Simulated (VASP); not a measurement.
# The cost of calculations on CrIrAs

The system is a crystal of composition CrIrAs. A run at the r²SCAN+U level (9 atoms, 6×6×9 k mesh) finished in 3.8 min in VASP, with 4 MPI ranks on an Intel Xeon 6975P-C (Granite Rapids). Every run below took under five minutes.

Cell: 9 atoms, space group P-62m, edges of 6.193, 6.193 and 3.708 Å, angles of 90°, 90° and 120°, 13.69 Å³ per atom. Single point with forces and stress, run with VASP 6.6.1. Settings: plane waves to 550 eV with PAW (As, Cr_pv, Ir); a 6×6×9 k mesh; no spin polarisation. r²SCAN+U (U = 1.86 eV on As) took 3.8 min with 4 MPI ranks on an Intel Xeon 6975P-C (Granite Rapids). Result: no gap, pressure 11.4 GPa, largest force 1.454 eV/Å.

The forces show that the atoms are well away from equilibrium. The time of r²SCAN+U includes a first step with PBE, which took 66 s.

Another cell: 9 atoms, space group P-62m, edges of 6.456, 6.456 and 3.760 Å, angles of 90°, 90° and 120°, 15.08 Å³ per atom. Single point with forces, stress and fields on a grid, computed with VASP 6.6.1. Settings: plane waves to 520 eV with PAW (As, Cr_pv, Ir); a 5×5×7 k mesh; no spin polarisation. PBEsol took 2.9 min with 1 MPI rank on an Intel Xeon 6975P-C (Granite Rapids). Result: no gap, pressure −15.7 GPa, largest force 0.700 eV/Å.

The forces show that the atoms are well away from equilibrium.

Each step of the r²SCAN+U run was launched with `mpirun -np 4 vasp_std > vasp.out`.

Each time is the wall time of a single run on a shared host, where other jobs can slow it. Results belong to these settings; their convergence is not shown here.
